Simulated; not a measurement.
# C6H7FSi at 3 levels of theory: results, times and hardware

C6H7FSi (SMILES Fc1ccc([SiH3])cc1) has 15 atoms, and is taken here as neutral and with spin multiplicity 1. A run at the CCSD(T)/def2-SVP level (151 basis functions) took 21 s, on 2 threads of an Intel Xeon 6975P-C (Granite Rapids).

Neighbour distances include: Si–C 1.88 Å, C–F 1.34 Å, C–C 1.39 to 1.41 Å, Si–H 1.49 to 1.50 Å. Single points, run with an electronic-structure code. Hardware for each run: 2 threads of an Intel Xeon 6975P-C (Granite Rapids).
- MP2 (def2-TZVPP, 357 functions; 12 frozen orbitals): 14 s; energy −621.09740 hartree, correlation energy −1.31188 hartree
- CCSD(T) (def2-SVP, 151 functions; 12 frozen orbitals): 21 s; energy −620.46369 hartree, correlation energy −1.15571 hartree

No ratio is drawn from the two times, since the runs differ in settings.

Another geometry was used too. Neighbour distances include: Si–C 1.89 Å, C–F 1.35 Å, C–C 1.38 to 1.39 Å, Si–H 1.46 to 1.47 Å. Single point, run with an electronic-structure code. Settings: def2-SVP (151 functions); no search from other starts. r²SCAN-D4 took 1.7 s on 2 threads of an Intel Xeon 6975P-C (Granite Rapids). Result: energy −621.63418 hartree, HOMO–LUMO gap 5.14 eV.

The CCSD(T)/def2-SVP run was launched with `dft run input.yaml --threads 2 --pin off --max-ram 5220MiB --events-out events.jsonl --progress --plain --runs-dir runs`.

Times are wall-clock times, each measured once on a shared host, where other jobs can slow it. The program was a development build of December 2026, and later builds may differ in speed. Unless noted, its times include a search for a lower state from other starts. The results hold for the settings shown, and need not be converged.
